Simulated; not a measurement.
What PBE and PBE0 cost for Mg8O8

Mg8O8 has 16 atoms, and is taken here as neutral and with spin multiplicity 3, which need not be its ground state. A run at the PBE0-D4/def2-SVP level (256 basis functions) finished in 50 s, on 4 threads of an Intel Xeon Platinum 8488C (Sapphire Rapids).

Neighbour distances: Mg–Mg 2.66 to 3.36 Å, Mg–O 1.91 to 2.01 Å. Single points, computed with an electronic-structure code. Settings: def2-SVP (256 functions); unrestricted; no search from other starts. Each run used 4 threads of an Intel Xeon Platinum 8488C (Sapphire Rapids).

Method     Energy (hartree)  Wall time  Notes
PBE-D4     −2200.64238       23 s       started from an earlier run
r²SCAN-D4  −2201.75843       89 s       started from an earlier run
PBE0-D4    −2200.72277       50 s

No ratio to PBE-D4 is drawn for r²SCAN-D4 or PBE0-D4, because of different settings or a start from an earlier run.

The PBE0-D4 run was launched with:
    dft run in.yaml --threads 4 --pin off --events-out ev --progress --plain --max-ram 6963MiB

Times are wall-clock times, each measured once on a host shared with other jobs, which makes it rough. The program was a development build of December 2026, and later builds may differ in speed. The results hold for the settings shown, and need not be converged.
